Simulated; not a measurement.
# What PBE and PBE0 cost for SnH3I

SnH3I has 5 atoms, and is taken here as neutral and with spin multiplicity 3, which need not be its ground state. A run at the PBE0-D4/def2-TZVP level (118 basis functions) finished in 6.5 s, on 4 threads of an Arm Neoverse V2. Every run below took under a minute.

Neighbour distances: Sn–I 2.71 Å, Sn–H 1.72 Å. Single points, run with an electronic-structure code. Settings: def2-TZVP (118 functions); unrestricted; no search from other starts; core potential. Each one ran with 4 threads of an Arm Neoverse V2.

| Method | Energy (hartree) | Wall time | Notes |
| --- | --- | --- | --- |
| PBE-D4 | −513.65130 | 4.8 s | started from an earlier run |
| r²SCAN-D4 | −513.86306 | 19 s | started from an earlier run |
| PBE0-D4 | −513.68483 | 6.5 s |  |

No ratio to PBE-D4 is drawn for r²SCAN-D4 or PBE0-D4, because of different settings or a start from an earlier run.

The PBE0-D4 run was launched with `dft run in.yaml --threads 4 --pin off --events-out ev --progress --plain --max-ram 3916MiB`.

Each time is the wall time of a single run on a shared host, where other jobs can slow it. The times of the program are those of a development build of December 2026. Results belong to these settings; their convergence is not shown here.
